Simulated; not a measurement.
Timings for CH7FGeOSi: r²SCAN, CCSD(T) and more

CH7FGeOSi (SMILES C[O][GeH2][SiH2]F) has 12 atoms, and is taken here as neutral and with spin multiplicity 1. A run at the CCSD(T)/def2-SVP level (127 basis functions) needed 19 s, on 2 threads of an Intel Xeon Platinum 8375C (Ice Lake).

Neighbour distances include: Ge–Si 2.40 Å, Ge–O 1.80 Å, Si–F 1.64 Å, C–O 1.41 Å. Single points, computed with an electronic-structure code. Hardware for each run: 2 threads of an Intel Xeon Platinum 8375C (Ice Lake).

Method   Basis                       Energy (hartree)  Correlation energy (hartree)  Wall time  Notes
MP2      def2-TZVPP (281 functions)  −2581.76076       −1.04322                      8.1 s      17 frozen orbitals
CCSD(T)  def2-SVP (127 functions)    −2580.98233       −0.90627                      19 s       17 frozen orbitals

No ratio is drawn from the two times, since the runs differ in settings.

Another geometry was used too. Neighbour distances include: Ge–Si 2.35 Å, Ge–O 1.77 Å, Si–F 1.61 Å, C–O 1.41 Å. Single point, computed with an electronic-structure code. Settings: def2-SVP (127 functions); no search from other starts. r²SCAN-D4 took 1.9 s on 2 threads of an Intel Xeon Platinum 8375C (Ice Lake). Result: energy −2583.26447 hartree, HOMO–LUMO gap 5.08 eV.

The CCSD(T)/def2-SVP run was launched with:
    dft run input.yaml --threads 2 --pin off --max-ram 5220MiB --events-out events.jsonl --progress --plain --runs-dir runs

Times are wall-clock times, each measured once on a shared host, where other jobs can slow it. The program was a development build of December 2026, and later builds may differ in speed. Unless noted, its times include a search for a lower state from other starts. The results hold for the settings shown, and need not be converged.
